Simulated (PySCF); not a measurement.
# Timings for C5H7F3O: KT2, PBE0 and more

C5H7F3O (SMILES CCCC(=O)C(F)(F)F) has 16 atoms, and is taken here as neutral and with spin multiplicity 1. An NMR calculation at the PBE0/pcSseg-1 level (188 basis functions) took 21 s in PySCF, on 1 thread of an Intel Xeon 6975P-C (Granite Rapids). Every run below took under a minute.

Neighbour distances: C–F 1.33 to 1.34 Å, C–O 1.19 Å, C–C 1.49 to 1.56 Å, C–H 1.09 to 1.10 Å. NMR calculations, run with PySCF 2.14.0 (with in-house routines). Settings: pcSseg-1 (188 functions); density fitting. Each one ran with 1 thread of an Intel Xeon 6975P-C (Granite Rapids).

| Method | Mean C shielding (ppm) | Mean H shielding (ppm) | HOMO–LUMO gap (eV) | Wall time | Notes |
| --- | --- | --- | --- | --- | --- |
| KT2 | 107.2 | 29.91 | 4.19 | 33 s | also fields on a grid |
| PBE0 | 106.5 | 30.00 | 6.76 | 21 s | also field gradients |
| WP04 | 92.1 | 30.21 | 5.63 | 20 s | continuum solvent, chloroform |

No ratio to KT2 is drawn for PBE0 or WP04, since the runs differ in settings.

Each time is the wall time of a single run on a host shared with other jobs, which makes it rough. The results hold for the settings shown, and need not be converged.
